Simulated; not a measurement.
# CH7GaSi2 at 8 levels of theory: results, times and hardware

CH7GaSi2 (SMILES [SiH3][Ga]1[CH2][SiH2]1) has 11 atoms, and is taken here as neutral and with spin multiplicity 1. A run at the CCSD(T)/def2-TZVPP level (261 basis functions) finished in 2.3 min, on 4 threads of an Arm Neoverse V2. Every run below took under five minutes.

Neighbour distances include: Ga–Si 2.38 to 2.43 Å, Ga–C 1.93 Å, Si–C 1.97 Å, Si–H 1.48 to 1.64 Å. Single points, run with an electronic-structure code. Each run used 4 threads of an Arm Neoverse V2.

| Method | Basis | Energy (hartree) | Correlation energy (hartree) | HOMO–LUMO gap (eV) | Dipole (D) | Wall time | Notes |
| --- | --- | --- | --- | --- | --- | --- | --- |
| PBE-D4 | def2-TZVPP (261 functions) | −2545.49195 | – | 2.59 | 2.09 | 2.6 s | also forces |
| r²SCAN-D4 | def2-TZVPP (261 functions) | −2546.04678 | – | 2.90 | 2.23 | 4.8 s | also forces |
| B3LYP-D4 | def2-TZVPP (261 functions) | −2546.24637 | – | 3.89 | 2.22 | 5.0 s | also forces |
| PBE0-D4 | def2-TZVPP (261 functions) | −2545.59400 | – | 4.24 | – | 3.3 s |  |
| ωB97X-V | def2-TZVPP (261 functions) | −2545.84880 | – | 8.21 | – | 8.5 s |  |
| B2PLYP | def2-TZVPP (261 functions) | −2545.47912 | – | – | – | 6.0 s | 20 frozen orbitals |
| MP2 | def2-QZVPP (496 functions) | −2544.01489 | −0.93623 | – | – | 23 s | 20 frozen orbitals |
| CCSD(T) | def2-TZVPP (261 functions) | −2543.75851 | −0.73896 | – | – | 2.3 min | 20 frozen orbitals |

With matching settings and hardware, r²SCAN-D4/def2-TZVPP took about 1.8 times as long as PBE-D4/def2-TZVPP, and B3LYP-D4/def2-TZVPP about 1.9 times. No ratio to PBE-D4/def2-TZVPP is drawn for the other higher levels, since the runs differ in settings.

The CCSD(T)/def2-TZVPP run was launched with `dft run in.yaml --threads 4 --pin off --events-out ev --progress --plain --max-ram 10444MiB`.

Times are wall-clock times, each measured once on a host shared with other jobs, which makes it rough. The program was a development build of December 2026, and later builds may differ in speed. Unless noted, its times include a search for a lower state from other starts. Results belong to these settings; their convergence is not shown here.
